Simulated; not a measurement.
# Ti15VO32: results and run times by method

The system is a supercell of composition Ti15VO32 with a charge of +1 per cell. A run at the HSE06 level (48 atoms, 1×1×1 shifted k mesh) finished in 42 s, on one NVIDIA H100 GPU and 4 threads of an AMD EPYC 7R13 (Zen 3). Every run below took under a minute.

Cell: 48 atoms, edges of 9.183, 9.183 and 5.878 Å, angles of 90°, 10.33 Å³ per atom. Single points with forces, populations and analysis of states, computed with an electronic-structure code. Settings: a 1×1×1 shifted k mesh; no spin polarisation; symmetry off. Each one ran with one NVIDIA H100 GPU and 4 threads of an AMD EPYC 7R13 (Zen 3).

| Method | Basis | Gap (eV) | Largest force (eV/Å) | Wall time |
| --- | --- | --- | --- | --- |
| r²SCAN | PAW, 500 eV | 2.14 | 0.118 | 19 s |
| HSE06 | PAW, 420 eV | 3.26 | 0.709 | 42 s |

No ratio is drawn from the two times, since the runs differ in settings.

The HSE06 run was launched with `dft run in.yaml --threads 4 --pin off --max-ram 61750MiB --runs-dir r --events-out ev --progress --plain --backend cuda --devices 0, --max-vram 37GiB`.

Times are wall-clock times, each measured once on a shared host, where other jobs can slow it. Other jobs may have used the GPU too. The program was a development build of December 2026, and later builds may differ in speed. Gaps lie between the cell's highest filled and lowest empty level on the k mesh. The 1×1×1 mesh is coarse, and a denser one would cost more. The results hold for the settings shown, and need not be converged.
